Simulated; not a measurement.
# What PBE and CCSD(T) cost for C2H7B2F

C2H7B2F (SMILES BC(B)CF) has 12 atoms, and is taken here as neutral and with spin multiplicity 1. A run at the CCSD(T)/def2-TZVPP level (253 basis functions) finished in 2.3 min, on 4 threads of an Arm Neoverse V2. Every run below took under five minutes.

Neighbour distances include: C–F 1.39 Å, C–C 1.51 Å, B–C 1.55 Å, C–H 1.09 to 1.11 Å. Single points, computed with an electronic-structure code. Hardware for each run: 4 threads of an Arm Neoverse V2.

| Method | Basis | Energy (hartree) | Correlation energy (hartree) | HOMO–LUMO gap (eV) | Dipole (D) | Wall time | Notes |
| --- | --- | --- | --- | --- | --- | --- | --- |
| PBE-D4 | def2-TZVPP (253 functions) | −229.70847 | – | 4.50 | 1.43 | 2.1 s | also forces |
| r²SCAN-D4 | def2-TZVPP (253 functions) | −229.87598 | – | 5.18 | 1.50 | 3.9 s | also forces |
| B3LYP-D4 | def2-TZVPP (253 functions) | −230.03654 | – | 6.53 | 1.56 | 3.8 s | also forces |
| PBE0-D4 | def2-TZVPP (253 functions) | −229.74014 | – | 6.95 | – | 2.2 s |  |
| ωB97X-V | def2-TZVPP (253 functions) | −229.94170 | – | 11.59 | – | 6.0 s |  |
| B2PLYP | def2-TZVPP (253 functions) | −229.82048 | – | – | – | 4.6 s | 5 frozen orbitals |
| MP2 | def2-QZVPP (495 functions) | −229.52927 | −0.85074 | – | – | 20 s | 5 frozen orbitals |
| CCSD(T) | def2-TZVPP (253 functions) | −229.53786 | −0.86992 | – | – | 2.3 min | 5 frozen orbitals |

On like hardware and at like settings, r²SCAN-D4/def2-TZVPP took about 1.8 times as long as PBE-D4/def2-TZVPP, and B3LYP-D4/def2-TZVPP about 1.7 times. No ratio to PBE-D4/def2-TZVPP is drawn for the other higher levels, since the runs differ in settings.

Neighbour distances at the start include: C–F 1.39 Å, C–C 1.52 Å, B–C 1.56 Å, C–H 1.11 to 1.13 Å. Geometry optimisations, run with an electronic-structure code.

| Method | Basis | Energy (hartree) | Dipole (D) | Wall time | Hardware |
| --- | --- | --- | --- | --- | --- |
| r²SCAN-D4 | def2-SVP (105 functions) | −229.60485 | 1.46 | 1.9 min | 1 thread, Arm Neoverse N1 |
| PBE0-D4 | def2-TZVP (197 functions) | −229.73836 | 1.54 | 31 s | 4 threads, Arm Neoverse V2 |

No cost ratio is given, since the runs differ in hardware and settings.

The CCSD(T)/def2-TZVPP run was launched with `dft run in.yaml --threads 4 --pin off --events-out ev --progress --plain --max-ram 10444MiB`.

Each time is the wall time of a single run on a shared host, where other jobs can slow it. The times of the program are those of a development build of December 2026. Unless noted, its times include a search for a lower state from other starts. The results hold for the settings shown, and need not be converged.
